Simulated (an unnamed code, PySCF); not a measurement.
# Timings for N2H5: PBE, CCSD(T) and more

N2H5 has 7 atoms, and is taken here as neutral and with spin multiplicity 2.

Neighbour distances: N–N 1.43 Å, N–H 1.02 to 1.04 Å. Single points, run with the unnamed code. Settings: STO-3G (15 functions); unrestricted. Hardware for each run: 1 thread of an Arm Neoverse V2.

| Method | Energy (hartree) | Correlation energy (hartree) | Wall time | Notes |
| --- | --- | --- | --- | --- |
| PBE | −110.53757 | – | 2.8 s |  |
| SVWN5 | −109.72434 | – | 1.5 s |  |
| r²SCAN | −110.61936 | – | 6.6 s |  |
| HF | −109.99012 | – | 0.08 s |  |
| HSE06 | −110.54752 | – | 2.2 s |  |
| PBE0 | −110.55337 | – | 1.8 s |  |
| ωB97M-V | −110.64432 | – | 21 s |  |
| B2PLYP | −110.46456 | – | 2.3 s | 2 frozen orbitals |
| MP2 | −110.08164 | −0.09151 | 0.08 s | 2 frozen orbitals |
| RPA@PBE | −110.22086 | −0.26606 | 3.9 s | 2 frozen orbitals |
| CCSD(T) | −110.11849 | −0.12836 | 0.18 s | 2 frozen orbitals |
| CCSDT | −110.11883 | −0.12870 | 0.82 s | 2 frozen orbitals |
| CCSDT(Q) | −110.11892 | −0.12880 | 1.0 s | 2 frozen orbitals |
| CCSDTQ | −110.11893 | −0.12881 | 48 s | 2 frozen orbitals |
| full CI | −110.11894 | – | 26 s | 2 frozen orbitals |

No ratio to PBE is drawn for the higher levels, because of different settings or searches for a lower state. CCSDTQ lies 0.44 millihartree below CCSD(T).

Another geometry was used too. Neighbour distances: N–N 1.41 Å, N–H 1.02 to 1.04 Å. Single points, run with PySCF 2.14.0 (with in-house routines). Settings: ma-def2-TZVP (100 functions); unrestricted. Hardware for each run: 1 thread of an AMD EPYC 9R45 (Zen 5).

| Method | Energy (hartree) | Correlation energy (hartree) | Dipole (D) | Notes |
| --- | --- | --- | --- | --- |
| HF | −111.70535 | – | 3.05 | density fitting |
| ωB97X-D3(BJ) | −112.44624 | – | 2.49 | density fitting |
| MP2 | −112.14159 | −0.43620 | – | 2 frozen orbitals |
| CCSD(T) | −112.18016 | −0.47477 | – | 2 frozen orbitals |

No ratio to HF is drawn for ωB97X-D3(BJ), MP2 or CCSD(T), because of different settings or a very short run. MP2 gives 92 % of the correlation energy of CCSD(T).

The full CI/STO-3G run was launched with `dft run in.yaml --threads 1 --pin off --max-ram 2610MiB --events-out events.jsonl --progress --plain --runs-dir runs`.

Each time is the wall time of a single run on a host shared with other jobs, which makes it rough. The unnamed code was a development build of December 2026, and later builds may differ in speed. Unless noted, its times include a search for a lower state from other starts. The results hold for the settings shown, and need not be converged.
